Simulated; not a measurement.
What HF and r²SCAN cost for AlSiH2O2

AlSiH2O2 (SMILES O=[SiH][O][AlH]) has 6 atoms, and is taken here as neutral and with spin multiplicity 2. A run at the r²SCAN-D4/def2-SVP level (74 basis functions) needed 9.3 s, on 1 thread of an AMD EPYC (Zen 3).

Neighbour distances: Si–O 1.50 to 1.63 Å, Al–O 1.69 Å, Si–H 1.45 Å, Al–H 1.58 Å. Single points, run with an electronic-structure code. Settings: unrestricted. Hardware for each run: 1 thread of an AMD EPYC (Zen 3).

Method     Basis                    Energy (hartree)  Wall time  Notes
r²SCAN-D4  def2-SVP (74 functions)  −683.20341        9.3 s      no search from other starts
HF         STO-3G (30 functions)    −673.37815        3.0 s

No cost ratio is given, since the runs differ in settings. ⟨S²⟩ of the unrestricted determinant reaches 1.08, against 0.75 for a pure spin state. A busy host probably lengthened the run of HF/STO-3G.

The r²SCAN-D4/def2-SVP run was launched with:
    dft run input.yaml --threads 1 --pin off --max-ram 2610MiB --events-out events.jsonl --progress --plain --runs-dir runs

Each time is the wall time of a single run on a host shared with other jobs, which makes it rough. The times of the program are those of a development build of December 2026. Unless noted, its times include a search for a lower state from other starts. Results belong to these settings; their convergence is not shown here.
